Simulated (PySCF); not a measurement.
# The cost of calculations on CH9AsBN

CH9AsBN has 13 atoms, and is taken here as neutral and with spin multiplicity 1. An NMR calculation at the B3LYP/pcSseg-2 level (297 basis functions) needed 75 s in PySCF, on 1 thread of an Arm Neoverse N1. Every run below took under five minutes.

Neighbour distances include: C–N 1.44 Å, B–N 1.39 Å, As–H 1.52 to 1.53 Å, N–H 1.01 Å. No bond of normal length joins CH6BN and AsH3, which come within 3.11 Å. NMR calculations, run with PySCF 2.14.0 (with in-house routines). Settings: pcSseg-2 (297 functions); density fitting. Each run used 1 thread of an Arm Neoverse N1.

| Method | Mean C shielding (ppm) | Mean H shielding (ppm) | HOMO–LUMO gap (eV) | Wall time |
| --- | --- | --- | --- | --- |
| KT3 | 141.9 | 28.11 | 5.74 | 83 s |
| PBE | 139.2 | 27.80 | 5.64 | 82 s |
| B3LYP | 140.0 | 28.10 | 7.25 | 75 s |
| BHandHLYP | 146.7 | 28.22 | 9.48 | 74 s |
| PBE0 | 145.3 | 27.92 | 7.68 | 73 s |

On like hardware and at like settings, PBE0 took about 0.89 times as long as PBE. A ratio under one can come from fewer iterations or a quieter host.

Each time is the wall time of a single run on a shared host, where other jobs can slow it. Results belong to these settings; their convergence is not shown here.
